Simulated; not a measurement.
# Timings for ZnSiNH5S: HF and r²SCAN

ZnSiNH5S (SMILES [SiH3]N[S][ZnH]) has 9 atoms, and is taken here as neutral and with spin multiplicity 1. A run at the r²SCAN-D4/def2-SVP level (106 basis functions) took 2.5 s, on 2 threads of an Arm Neoverse V1. Every run below took under ten seconds.

Neighbour distances include: Zn–S 2.22 Å, N–S 1.77 Å, Si–N 1.75 Å, Zn–H 1.49 Å. Single points, computed with an electronic-structure code. Each one ran with 2 threads of an Arm Neoverse V1.
- r²SCAN-D4 (def2-SVP, 106 functions; no search from other starts): 2.5 s; energy −2524.21753 hartree
- HF (STO-3G, 46 functions): 0.94 s; energy −2492.67585 hartree

No ratio is drawn from the two times, since the runs differ in settings.

The r²SCAN-D4/def2-SVP run was launched with `dft run input.yaml --threads 2 --pin off --max-ram 4350MiB --events-out events.jsonl --progress --plain --runs-dir runs`.

Each time is the wall time of a single run on a shared host, where other jobs can slow it. The program was a development build of December 2026, and later builds may differ in speed. Unless noted, its times include a search for a lower state from other starts. Results belong to these settings; their convergence is not shown here.
